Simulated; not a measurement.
# The cost of calculations on C4H9ClMg

C4H9ClMg (SMILES CC(C)[CH2][Mg][Cl]) has 15 atoms, and is taken here as neutral and with spin multiplicity 1. A run at the CCSD(T)/def2-SVP level (137 basis functions) needed 49 s, on 2 threads of an Arm Neoverse V1. Every run below took under a minute.

Neighbour distances: Mg–Cl 2.23 Å, Mg–C 2.11 Å, C–C 1.53 to 1.54 Å, C–H 1.11 to 1.12 Å. Single points, computed with an electronic-structure code. Each one ran with 2 threads of an Arm Neoverse V1.
- PBE0 (def2-SVPD, 200 functions; also forces): 9.9 s; energy −817.43149 hartree, HOMO–LUMO gap 6.10 eV, dipole 3.18 D
- MP2 (def2-TZVPP, 324 functions; 10 frozen orbitals): 14 s; energy −817.05957 hartree, correlation energy −1.09953 hartree
- CCSD(T) (def2-SVP, 137 functions; 10 frozen orbitals): 49 s; energy −816.41333 hartree, correlation energy −0.84708 hartree

No ratio to PBE0/def2-SVPD is drawn for MP2/def2-TZVPP or CCSD(T)/def2-SVP, since the runs differ in settings.

Another geometry was used too. Neighbour distances: Mg–Cl 2.18 Å, Mg–C 2.09 Å, C–C 1.51 to 1.52 Å, C–H 1.09 to 1.10 Å. Single point, computed with an electronic-structure code. Settings: def2-SVP (137 functions); no search from other starts. r²SCAN-D4 took 4.5 s on 2 threads of an Arm Neoverse V1. Result: energy −817.70190 hartree.

The CCSD(T)/def2-SVP run was launched with `dft run input.yaml --threads 2 --pin off --max-ram 4350MiB --events-out events.jsonl --progress --plain --runs-dir runs`.

Each time is the wall time of a single run on a host shared with other jobs, which makes it rough. The program was a development build of December 2026, and later builds may differ in speed. Unless noted, its times include a search for a lower state from other starts. The results hold for the settings shown, and need not be converged.
